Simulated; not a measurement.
# The cost of calculations on CH3B2FO

CH3B2FO has 8 atoms, and is taken here as neutral and with spin multiplicity 3, which need not be its ground state. A run at the PBE0-DH/6-31++G** level (108 basis functions) finished in 8.5 s, on 2 threads of an Arm Neoverse V1.

Neighbour distances include: B–F 1.31 Å, B–O 1.39 Å, B–C 1.57 to 1.58 Å, B–B 1.91 Å. Single points, computed with an electronic-structure code. Hardware for each run: 2 threads of an Arm Neoverse V1.
- wPBEh (def2-mTZVPP, 120 functions; restricted open-shell): 13 s; energy −264.43010 hartree
- r²SCAN0 (cc-pVTZ, 192 functions; unrestricted; density fitting): 11 s; energy −264.53820 hartree
- PBE0-DH (6-31++G**, 108 functions; 5 frozen orbitals; unrestricted; also forces): 8.5 s; energy −264.29094 hartree

No ratio to wPBEh/def2-mTZVPP is drawn for r²SCAN0/cc-pVTZ or PBE0-DH/6-31++G**, since the runs differ in settings.

The PBE0-DH/6-31++G** run was launched with `dft run in.yaml --threads 2 --pin off --events-out ev --progress --plain --max-ram 4352MiB`.

Times are wall-clock times, each measured once on a host shared with other jobs, which makes it rough. The times of the program are those of a development build of December 2026. Unless noted, its times include a search for a lower state from other starts. The results hold for the settings shown, and need not be converged.
